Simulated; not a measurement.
# What PBE and HSE06 cost for ZnAl35N35

The system is a supercell of composition ZnAl35N35 with a charge of +2 per cell. A run at the HSE06 level (71 atoms, 1×1×1 shifted k mesh) took 90 s, on 8 threads of an Arm Neoverse V2, building on an earlier run. Every run below took under five minutes.

Cell: 71 atoms, edges of 9.389, 9.389 and 10.035 Å, angles of 90°, 90° and 120°, 10.79 Å³ per atom. Single points with forces, run with an electronic-structure code. Settings: no spin polarisation. Each one ran with 8 threads of an Arm Neoverse V2.

| Method | Basis | k mesh | Gap (eV) | Largest force (eV/Å) | Wall time | Notes |
| --- | --- | --- | --- | --- | --- | --- |
| PBE | PAW (an earlier set), 420 eV | 2×2×2 shifted | 1.90 | 0.089 | 26 s | started from an earlier run; also populations and analysis of states |
| r²SCAN | PAW (an earlier set), 500 eV | 1×1×1 shifted | 2.37 | 0.165 | 13 s |  |
| HSE06 | PAW (an earlier set), 420 eV | 1×1×1 shifted | 3.11 | 0.292 | 90 s | started from an earlier run; also populations and analysis of states |

No ratio to PBE is drawn for r²SCAN or HSE06, since the runs differ in settings.

The HSE06 run was launched with `dft run input.yaml --threads 8 --pin off --max-ram 19783MiB --backend cpu --events-out ev --progress --plain --runs-dir out`.

Each time is the wall time of a single run on a shared host, where other jobs can slow it. The times of the program are those of a development build of December 2026. Gaps lie between the cell's highest filled and lowest empty level on the k mesh. The 1×1×1 mesh is coarse, and a denser one would cost more. The results hold for the settings shown, and need not be converged.
